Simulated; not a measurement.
# What PBEsol and r²SCAN cost for YSc2Ge2

The system is a crystal of composition YSc2Ge2. A relaxation of cell and atoms at the r²SCAN level (5 atoms, 12×12×6 k mesh) needed 4.2 min, on 1 thread of an Arm Neoverse V1. Every run below took under five minutes.

Starting cell: 5 atoms, space group P-3m1, edges of 4.363, 4.363 and 7.350 Å, angles of 90°, 90° and 120°, 24.24 Å³ per atom. Relaxation of cell and atoms, run with an electronic-structure code. Further output: fields on a grid. Settings: plane waves to 500 eV with PAW; a 12×12×6 k mesh; no spin polarisation. r²SCAN took 4.2 min on 1 thread of an Arm Neoverse V1. Result: relaxed volume 24.21 Å³/atom, no gap.

Starting cell: 5 atoms, space group P-3m1, edges of 4.334, 4.334 and 7.215 Å, angles of 90°, 90° and 120°, 23.47 Å³ per atom. Relaxation of cell and atoms, computed with an electronic-structure code. Settings: plane waves to 420 eV with PAW; a 12×12×6 k mesh; no spin polarisation. PBEsol took 1.9 min on 1 thread of an Arm Neoverse V2. Result: relaxed volume 23.44 Å³/atom, no gap.

The r²SCAN run was launched with `dft run input.yaml --threads 1 --pin off --max-ram 2560MiB --backend cpu --events-out ev --progress --plain --runs-dir out`.

Each time is the wall time of a single run on a host shared with other jobs, which makes it rough. The program was a development build of December 2026, and later builds may differ in speed. Results belong to these settings; their convergence is not shown here.
